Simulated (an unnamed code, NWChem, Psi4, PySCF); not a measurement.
# C2H5Br: results and run times by method

C2H5Br (SMILES CCBr) has 8 atoms, and is taken here as neutral and with spin multiplicity 1.

Neighbour distances: C–Br 1.95 Å, C–C 1.51 Å, C–H 1.09 Å. Single points, run with the unnamed code.

| Method | Basis | Energy (hartree) | Correlation energy (hartree) | HOMO–LUMO gap (eV) | Dipole (D) | Wall time | Hardware | Notes |
| --- | --- | --- | --- | --- | --- | --- | --- | --- |
| PBE | pcseg-1 (80 functions) | −2652.57221 | – | 5.68 | 2.02 | 6.3 s | 1 thread, Arm Neoverse V2 | also forces |
| HF | STO-3G (33 functions) | −2622.39270 | – | 17.80 | – | 0.32 s | 1 thread, Intel Xeon Platinum 8488C (Sapphire Rapids) |  |
| B3LYP | 6-31G* (75 functions) | −2653.11218 | – | 7.56 | 2.24 | 6.9 s | 1 thread, Arm Neoverse V2 | also forces |
| PBE0 | def2-SVP (85 functions) | −2652.61383 | – | 8.11 | 2.04 | 8.4 s | 1 thread, Arm Neoverse V2 | also forces |
| MP2 | STO-3G (33 functions) | −2622.50796 | −0.11527 | – | – | 0.20 s | 1 thread, Arm Neoverse V1 | 11 frozen orbitals |
| RPA@B3LYP5 | pcseg-2 (173 functions) | −2651.97509 | −0.88770 | – | – | 8.1 s | 1 thread, Arm Neoverse V2 | 11 frozen orbitals |
| CCSD(T) | STO-3G (33 functions) | −2622.54688 | −0.15419 | – | – | 0.28 s | 1 thread, Arm Neoverse V1 | 11 frozen orbitals |
| CCSDT | STO-3G (33 functions) | −2622.54709 | −0.15439 | – | – | 1.3 s | 1 thread, Arm Neoverse V1 | 11 frozen orbitals |
| CCSDT(Q) | STO-3G (33 functions) | −2622.54722 | −0.15452 | – | – | 1.9 s | 1 thread, Arm Neoverse V1 | 11 frozen orbitals |
| CCSDTQ | STO-3G (33 functions) | −2622.54724 | −0.15454 | – | – | 75 s | 1 thread, Arm Neoverse V1 | 11 frozen orbitals |

No ratio to PBE/pcseg-1 is drawn for the higher levels, since the runs differ in hardware or settings. CCSDTQ/STO-3G lies 0.36 millihartree below CCSD(T)/STO-3G.

The geometry is the same as above. Single points, run with Psi4 1.11. Settings: 6-31G* (70 functions).

| Method | Energy (hartree) | Correlation energy (hartree) | HOMO–LUMO gap (eV) | Dipole (D) | Notes |
| --- | --- | --- | --- | --- | --- |
| PBE | −2652.56717 | – | 5.72 | 2.20 | also forces |
| r²SCAN | −2652.99322 | – | 6.28 | 2.31 | also forces |
| HF | −2650.75064 | – | 15.04 | 2.45 | also forces |
| B3LYP | −2653.10222 | – | 7.56 | 2.24 | also forces |
| B2PLYP | −2652.56788 | – | – | – | 11 frozen orbitals; density fitting for correlation |
| MP2 | −2651.26402 | −0.51338 | – | – | 11 frozen orbitals |
| MP3 | −2651.28280 | −0.53216 | – | – | 11 frozen orbitals |
| CCSD | −2651.29124 | −0.54060 | – | – | 11 frozen orbitals |

No ratio to PBE is drawn for the higher levels, since the runs differ in hardware or settings. MP2 gives 95 % of the correlation energy of CCSD.

Another geometry was used too. Neighbour distances: C–Br 1.95 Å, C–C 1.51 Å, C–H 1.10 Å. Single points, run with PySCF 2.14.0 (with in-house routines). Settings: def2-TZVP (140 functions); density fitting. Each one ran with 1 thread of an Arm Neoverse V1.

| Method | Energy (hartree) | HOMO–LUMO gap (eV) | Dipole (D) |
| --- | --- | --- | --- |
| PBE-D3(BJ) | −2652.91285 | 5.65 | 2.07 |
| r²SCAN-D3(BJ) | −2653.34373 | 6.24 | 2.20 |
| HF | −2651.09519 | 14.28 | 2.39 |
| B3LYP-D3(BJ) | −2653.45421 | 7.43 | 2.12 |

No ratio to PBE-D3(BJ) is drawn for r²SCAN-D3(BJ) or B3LYP-D3(BJ), because of different settings or a very short run.

Neighbour distances: C–Br 1.95 Å, C–C 1.51 Å, C–H 1.09 Å. Single points, run with NWChem 7.3.0. Settings: 6-31G* (70 functions).

| Method | Energy (hartree) | Correlation energy (hartree) | HOMO–LUMO gap (eV) | Dipole (D) | Notes |
| --- | --- | --- | --- | --- | --- |
| PBE | −2652.56717 | – | 5.72 | 2.20 | also forces |
| TPSS | −2652.99791 | – | 6.01 | 2.27 | also forces |
| HF | −2650.75064 | – | 15.04 | 2.45 | also forces |
| B3LYP | −2653.10222 | – | 7.56 | 2.24 | also forces |
| B2PLYP | −2652.56732 | – | – | – | 11 frozen orbitals |
| MP2 | −2651.26402 | −0.51338 | – | – | 11 frozen orbitals; also forces |
| MP3 | −2651.28280 | −0.53216 | – | – | 11 frozen orbitals |
| CCSD(T) | −2651.30330 | −0.55266 | – | – | 11 frozen orbitals |

MP2 gives 93 % of the correlation energy of CCSD(T).

The CCSD(T)/6-31G* run was launched with `nwchem c2h5br.nw > c2h5br.out`.

Times are wall-clock times, each measured once on a shared host, where other jobs can slow it. The unnamed code was a development build of December 2026, and later builds may differ in speed. Unless noted, its times include a search for a lower state from other starts. Results belong to these settings; their convergence is not shown here.
